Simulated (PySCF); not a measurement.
# NdNH6S3: results and run times by method

NdNH6S3 has 11 atoms, and is taken here with a charge of +1 and with spin multiplicity 1. A run at the r²SCAN level (128 basis functions) took 17 s in PySCF, on 2 threads of an Arm Neoverse V1, building on an earlier run. Every run below took under a minute.

Neighbour distances: Nd–S 2.52 Å, Nd–N 2.45 Å, S–H 1.36 Å, N–H 1.03 Å. Single points with forces, computed with PySCF 2.14.0. Settings: Nd lcecp-2-SVP with ECP48, S def2-SVP, H def2-SVP, N def2-SVP (128 functions); density fitting; 2 f electrons in the core, outside the multiplicity; started from an earlier run. Each run used 2 threads of an Arm Neoverse V1.

| Method | Energy (hartree) | HOMO–LUMO gap (eV) | Wall time |
| --- | --- | --- | --- |
| M06-L | −1292.43781 | 3.91 | 18 s |
| r²SCAN | −1292.34440 | 3.98 | 17 s |

No cost ratio is given, because of a start from an earlier run.

The r²SCAN run was launched with `OMP_NUM_THREADS=2 python run.py`.

Times are wall-clock times, each measured once on a shared host, where other jobs can slow it. The results hold for the settings shown, and need not be converged.
